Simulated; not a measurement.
The cost of calculations on SnH3SO

SnH3SO has 6 atoms, and is taken here with a charge of −1 and with spin multiplicity 1. A run at the CCSD(T)/def2-TZVPPD level (198 basis functions) needed 1.7 min, on 2 threads of an Arm Neoverse V1.

Neighbour distances: Sn–S 2.68 Å, Sn–O 1.96 Å, S–O 1.78 Å, Sn–H 1.72 to 1.77 Å. Single points, computed with an electronic-structure code. Settings: def2-TZVPPD (198 functions); core potential. Each run used 2 threads of an Arm Neoverse V1.

Method     Energy (hartree)  Correlation energy (hartree)  HOMO–LUMO gap (eV)  Wall time  Notes
PBE-D4     −689.31750        –                             –                   2.7 s
r²SCAN-D4  −689.58213        –                             –                   6.0 s
B3LYP-D4   −689.66898        –                             –                   3.9 s
PBE0-D4    −689.35087        –                             3.42                3.7 s
ωB97M-V    −689.46726        –                             –                   13 s
CCSD(T)    −688.32672        −0.82364                      –                   1.7 min    10 frozen orbitals

On like hardware and at like settings, r²SCAN-D4 took about 2.3 times as long as PBE-D4, ωB97M-V about 4.7 times and CCSD(T) about 39 times.

The CCSD(T) run was launched with:
    dft run in.yaml --threads 2 --pin off --events-out ev --progress --plain --max-ram 4352MiB

Each time is the wall time of a single run on a shared host, where other jobs can slow it. The times of the program are those of a development build of December 2026. Unless noted, its times include a search for a lower state from other starts. Results belong to these settings; their convergence is not shown here.
